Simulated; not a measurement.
# The cost of calculations on Lu2AgZn

The system is a crystal of composition Lu2AgZn. A relaxation of cell and atoms at the r²SCAN level (4 atoms, 12×12×12 k mesh) needed 3.1 min, on 1 thread of an Arm Neoverse V1. Every run below took under five minutes.

Starting cell: 4 atoms, space group Fm-3m, edges of 4.948 Å, angles of 60°, 21.41 Å³ per atom. Relaxations of cell and atoms, run with an electronic-structure code. Settings: a 12×12×12 k mesh; no spin polarisation.

| Method | Basis | Relaxed volume (Å³/atom) | Gap (eV) | Wall time | Hardware |
| --- | --- | --- | --- | --- | --- |
| PBE | PAW, 420 eV | 22.11 | none | 1.7 min | 1 thread, Arm Neoverse V2 |
| r²SCAN | PAW, 500 eV | 21.50 | none | 3.1 min | 1 thread, Arm Neoverse V1 |

No ratio is drawn from the two times, since the runs differ in hardware and settings.

The r²SCAN run was launched with `dft run input.yaml --threads 1 --pin off --max-ram 2560MiB --backend cpu --events-out ev --progress --plain --runs-dir out`.

Each time is the wall time of a single run on a shared host, where other jobs can slow it. The times of the program are those of a development build of December 2026. Results belong to these settings; their convergence is not shown here.
